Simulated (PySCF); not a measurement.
# How long does PBE0 take for C5H14N2?

C5H14N2 (SMILES CC(C)C(N)CN) has 21 atoms, and is taken here as neutral and with spin multiplicity 1. A TDDFT calculation at the PBE0/def2-SVPD level (252 basis functions) needed 57 s in PySCF, on 1 thread of an Intel Xeon Platinum 8488C (Sapphire Rapids).

Neighbour distances: C–N 1.46 Å, C–C 1.53 to 1.55 Å, N–H 1.01 to 1.02 Å, C–H 1.09 to 1.10 Å. TDDFT calculations with polarisability, run with PySCF 2.14.0 (with in-house routines). Settings: density fitting. Hardware for each run: 1 thread of an Intel Xeon Platinum 8488C (Sapphire Rapids).

| Method | Basis | Lowest singlet excitation (eV) | HOMO–LUMO gap (eV) | Wall time | Notes |
| --- | --- | --- | --- | --- | --- |
| PBE0 | def2-SVPD (252 functions) | 6.08 | 7.34 | 57 s | 6 singlets and 2 triplets; also fields on a grid |
| ωB97X | 3-21G (91 functions) | 7.70 | 13.36 | 12 s | 3 singlets and 5 triplets; Tamm–Dancoff |

No cost ratio is given, since the runs differ in settings.

Each time is the wall time of a single run on a host shared with other jobs, which makes it rough. Results belong to these settings; their convergence is not shown here.
